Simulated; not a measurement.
# Timings for Li5H5: PBE, CCSD(T) and more

Li5H5 has 10 atoms, and is taken here as neutral and with spin multiplicity 5, which need not be its ground state. A run at the CCSD(T)/def2-TZVPP level (165 basis functions) finished in 3.3 min, on 4 threads of an Arm Neoverse V2, building on an earlier run. Every run below took under five minutes.

Neighbour distances: Li–Li 2.78 to 3.18 Å, Li–H 1.79 to 1.93 Å. No bond of normal length joins Li5H4 and H, which come within 0.85 Å. Single points, computed with an electronic-structure code. Settings: unrestricted; started from an earlier run. Hardware for each run: 4 threads of an Arm Neoverse V2.

| Method | Basis | Energy (hartree) | Correlation energy (hartree) | Wall time | Notes |
| --- | --- | --- | --- | --- | --- |
| BLYP-D4 | def2-TZVP (100 functions) | −40.42574 | – | 1.1 s | no search from other starts |
| PBE-D4 | def2-TZVP (100 functions) | −40.32983 | – | 1.0 s | no search from other starts |
| r²SCAN-D4 | def2-TZVP (100 functions) | −40.42968 | – | 2.0 s | no search from other starts |
| BHLYP-D4 | def2-TZVP (100 functions) | −40.42166 | – | 1.1 s | no search from other starts |
| HSE06-D4 | def2-TZVP (100 functions) | −40.34546 | – | 1.1 s | no search from other starts |
| PBE0-D4 | def2-TZVP (100 functions) | −40.35210 | – | 1.8 s |  |
| PBE-QIDH | def2-TZVP (100 functions) | −40.34611 | – | 1.4 s | no frozen orbitals; no search from other starts |
| MP2 | def2-TZVP (100 functions) | −40.26223 | −0.26009 | 0.35 s | no frozen orbitals; no search from other starts |
| RPA@PBE | def2-TZVP (100 functions) | −40.58030 | −0.59901 | 1.4 s | no frozen orbitals; no search from other starts |
| CCSD(T) | def2-TZVPP (165 functions) | −40.35630 | −0.34405 | 3.3 min | no frozen orbitals; no search from other starts |

No ratio to PBE-D4/def2-TZVP is drawn for the higher levels, because of different settings or a start from an earlier run.

The CCSD(T)/def2-TZVPP run was launched with `dft run in.yaml --threads 4 --pin off --events-out ev --progress --plain --max-ram 3916MiB`.

Each time is the wall time of a single run on a host shared with other jobs, which makes it rough. The times of the program are those of a development build of December 2026. Unless noted, its times include a search for a lower state from other starts. Results belong to these settings; their convergence is not shown here.
